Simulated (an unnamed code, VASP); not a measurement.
# What r²SCAN cost for Be3NiS4

The system is a crystal of composition Be3NiS4. A run at the r²SCAN level (8 atoms, 8×8×8 k mesh) finished in 7.6 s in the unnamed code, on 1 thread of an Intel Xeon 6975P-C (Granite Rapids).

Starting cell: 8 atoms, space group Pm-3m, edges of 4.765 Å, angles of 90°, 13.52 Å³ per atom. Relaxation of cell and atoms, computed with VASP 6.6.1. Further output: populations. Settings: plane waves to 600 eV with PAW (Be, Ni, S); a 3×3×3 k mesh; spin-polarised; PBE. Result: relaxed volume 12.53 Å³/atom, no gap.

Another cell: 8 atoms, space group Pm-3m, edges of 4.651 Å, angles of 90°, 12.58 Å³ per atom. Single point with forces and stress, computed with the unnamed code. Settings: plane waves to 500 eV with PAW; an 8×8×8 k mesh; no spin polarisation. r²SCAN took 7.6 s on 1 thread of an Intel Xeon 6975P-C (Granite Rapids). Result: no gap, pressure −0.2 GPa.

The r²SCAN run was launched with `dft run input.yaml --threads 1 --pin off --max-ram 2560MiB --backend cpu --events-out ev --progress --plain --runs-dir out`.

Times are wall-clock times, each measured once on a host shared with other jobs, which makes it rough. The times of the unnamed code are those of a development build of December 2026. Some runs may not have reached the lowest state. The results hold for the settings shown, and need not be converged.
